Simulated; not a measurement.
# Zr33O64 at 2 levels of theory: results, times and hardware

The system is a supercell of composition Zr33O64 with a charge of +2 per cell. A run at the HSE06 level (97 atoms, 1×1×1 shifted k mesh) finished in 58 s, on one NVIDIA GB300 GPU and 8 threads of an Arm Neoverse V2.

Cell: 97 atoms, edges of 10.256, 10.423 and 10.590 Å, angles of 90°, 99.6° and 90°, 11.51 Å³ per atom. Single point with forces, populations and analysis of states, run with an electronic-structure code. Settings: plane waves to 420 eV with PAW; a 1×1×1 shifted k mesh; no spin polarisation; symmetry off. HSE06 took 58 s on one NVIDIA GB300 GPU and 8 threads of an Arm Neoverse V2. Result: gap 1.43 eV, largest force 0.499 eV/Å.

Starting cell: 97 atoms, edges of 10.256, 10.423 and 10.590 Å, angles of 90°, 99.6° and 90°, 11.51 Å³ per atom. Its atoms' positions may differ from those above. Relaxation of the atoms, computed with an electronic-structure code. Further output: populations. Settings: plane waves to 420 eV with PAW; a 1×1×1 shifted k mesh; no spin polarisation; symmetry off. PBEsol took 12 s on one NVIDIA GB300 GPU and 8 threads of an Arm Neoverse V2. Result: gap 0.71 eV.

The HSE06 run was launched with `dft run in.yaml --threads 8 --pin off --max-ram 118750MiB --runs-dir r --events-out ev --progress --plain --backend cuda --devices 0,`.

Each time is the wall time of a single run on a host shared with other jobs, which makes it rough. Other jobs may have used the GPU too. The times of the program are those of a development build of December 2026. Gaps lie between the cell's highest filled and lowest empty level on the k mesh. Results belong to these settings; their convergence is not shown here.
